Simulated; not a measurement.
# The cost of calculations on HfAg2S3

The system is a crystal of composition HfAg2S3. A run at the r²SCAN level (6 atoms, 10×10×10 k mesh) took 34 s, on 1 thread of an AMD EPYC 9R45 (Zen 5). Every run below took under five minutes.

Cell: 6 atoms, space group Immm, edges of 7.090 Å, angles of 149.3°, 137.5° and 53.4°, 20.39 Å³ per atom. Single points with forces and stress, run with an electronic-structure code. Settings: a 10×10×10 k mesh; no spin polarisation. Hardware for each run: 1 thread of an AMD EPYC 9R45 (Zen 5).

| Method | Basis | Gap (eV) | Pressure (GPa) | Largest force (eV/Å) | Wall time | Notes |
| --- | --- | --- | --- | --- | --- | --- |
| PBE | PAW, 420 eV | none | 0.0 | 0.004 | 80 s | also bands on a path, DOS, Bader charges, populations and fields on a grid |
| r²SCAN | PAW, 500 eV | 0.18 | −1.2 | 0.105 | 34 s |  |

No cost ratio is given, since the runs differ in settings.

The r²SCAN run was launched with `dft run input.yaml --threads 1 --pin off --max-ram 2560MiB --backend cpu --events-out ev --progress --plain --runs-dir out`.

Times are wall-clock times, each measured once on a host shared with other jobs, which makes it rough. The times of the program are those of a development build of December 2026. Gaps are read on the k mesh, which can miss the band edges. Results belong to these settings; their convergence is not shown here.
